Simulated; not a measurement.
# How long does MP2 take for Ti2Si5?

Ti2Si5 has 7 atoms, and is taken here as neutral and with spin multiplicity 3, which need not be its ground state. A run at the MP2/def2-TZVP level (275 basis functions) needed 2.4 min, on 4 threads of an Arm Neoverse V1, building on an earlier run. Every run below took under five minutes.

Neighbour distances: Ti–Ti 2.52 Å, Ti–Si 2.51 to 2.98 Å, Si–Si 2.27 to 2.31 Å. Single points, run with an electronic-structure code. Settings: def2-TZVP (275 functions); unrestricted; no search from other starts; started from an earlier run. Hardware for each run: 4 threads of an Arm Neoverse V1.

| Method | Energy (hartree) | Correlation energy (hartree) | Wall time | Notes |
| --- | --- | --- | --- | --- |
| PBE-D4 | −3145.27326 | – | 23 s |  |
| r²SCAN-D4 | −3146.20461 | – | 2.7 min |  |
| PBE0-D4 | −3145.36566 | – | 97 s |  |
| PBE-QIDH | −3144.60307 | – | 4.0 min | 35 frozen orbitals |
| MP2 | −3142.48806 | −1.14071 | 2.4 min | 35 frozen orbitals |

No ratio to PBE-D4 is drawn for the higher levels, because of a start from an earlier run. ⟨S²⟩ of the unrestricted determinant reaches 4.78, against 2.00 for a pure spin state.

The MP2 run was launched with `dft run in.yaml --threads 4 --pin off --events-out ev --progress --plain --max-ram 4787MiB`.

Times are wall-clock times, each measured once on a host shared with other jobs, which makes it rough. The program was a development build of December 2026, and later builds may differ in speed. The results hold for the settings shown, and need not be converged.
